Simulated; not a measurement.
# Timings for InSiNH5O: LDA, CCSD(T) and more

InSiNH5O (SMILES [NH2][In][O][SiH3]) has 9 atoms, and is taken here as neutral and with spin multiplicity 2. A run at the CCSD(T)/def2-SVP level (97 basis functions) took 19 s, on 4 threads of an Arm Neoverse V1. Every run below took under a minute.

Neighbour distances include: In–O 2.01 Å, In–N 2.07 Å, Si–O 1.62 Å, Si–H 1.49 Å. Single points, computed with an electronic-structure code. Settings: unrestricted; core potential. Each one ran with 4 threads of an Arm Neoverse V1.

| Method | Basis | Energy (hartree) | Correlation energy (hartree) | Dipole (D) | Wall time | Notes |
| --- | --- | --- | --- | --- | --- | --- |
| LDA | def2-TZVPP (224 functions) | −610.22196 | – | – | 2.1 s |  |
| revPBE-D4 | def2-TZVPP (224 functions) | −612.68555 | – | – | 3.8 s |  |
| B97M-V | def2-TZVPP (224 functions) | −612.61496 | – | – | 14 s |  |
| r²SCAN-D4 | def2-TZVPP (224 functions) | −612.70128 | – | 3.09 | 9.5 s | also forces |
| HSE06-D4 | def2-TZVPP (224 functions) | −612.43902 | – | – | 6.5 s |  |
| PBE0-D4 | def2-TZVPP (224 functions) | −612.45352 | – | – | 6.5 s |  |
| r²SCANh-D4 | def2-TZVPP (224 functions) | −612.67654 | – | – | 10 s |  |
| PBE-QIDH | def2-TZVPP (224 functions) | −612.14136 | – | – | 8.5 s | 11 frozen orbitals |
| MP2 | def2-TZVPP (224 functions) | −611.33896 | −0.84833 | – | 4.9 s | 11 frozen orbitals |
| RPA@PBE | def2-TZVPP (224 functions) | −611.76236 | −1.34497 | – | 9.0 s | 11 frozen orbitals |
| CCSD(T) | def2-SVP (97 functions) | −610.79190 | −0.58613 | – | 19 s | 11 frozen orbitals |

No ratio to LDA/def2-TZVPP is drawn for the higher levels, because of different settings or searches for a lower state.

The CCSD(T)/def2-SVP run was launched with `dft run in.yaml --threads 4 --pin off --events-out ev --progress --plain --max-ram 10444MiB`.

Times are wall-clock times, each measured once on a shared host, where other jobs can slow it. The times of the program are those of a development build of December 2026. Unless noted, its times include a search for a lower state from other starts. The results hold for the settings shown, and need not be converged.
